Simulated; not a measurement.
# The cost of calculations on C2H4Si2

C2H4Si2 (SMILES C1=C[SiH]=[SiH]1) has 8 atoms, and is taken here as neutral and with spin multiplicity 1. A run at the r²SCAN-D4/def2-SVP level (84 basis functions) finished in 2.8 s, on 2 threads of an Intel Xeon at 2.5 GHz (Skylake/Cascade Lake). Every run below took under ten seconds.

Neighbour distances include: Si–Si 2.37 Å, Si–C 1.87 to 1.91 Å, C–C 1.34 Å, Si–H 1.50 to 1.51 Å. Single points, run with an electronic-structure code. Each run used 2 threads of an Intel Xeon at 2.5 GHz (Skylake/Cascade Lake).
- r²SCAN-D4 (def2-SVP, 84 functions; no search from other starts): 2.8 s; energy −657.10626 hartree
- HF (STO-3G, 32 functions): 0.33 s; energy −648.16164 hartree

No ratio is drawn from the two times, since the runs differ in settings.

The r²SCAN-D4/def2-SVP run was launched with `dft run input.yaml --threads 2 --pin off --max-ram 4350MiB --events-out events.jsonl --progress --plain --runs-dir runs`.

Each time is the wall time of a single run on a shared host, where other jobs can slow it. The program was a development build of December 2026, and later builds may differ in speed. Unless noted, its times include a search for a lower state from other starts. The results hold for the settings shown, and need not be converged.
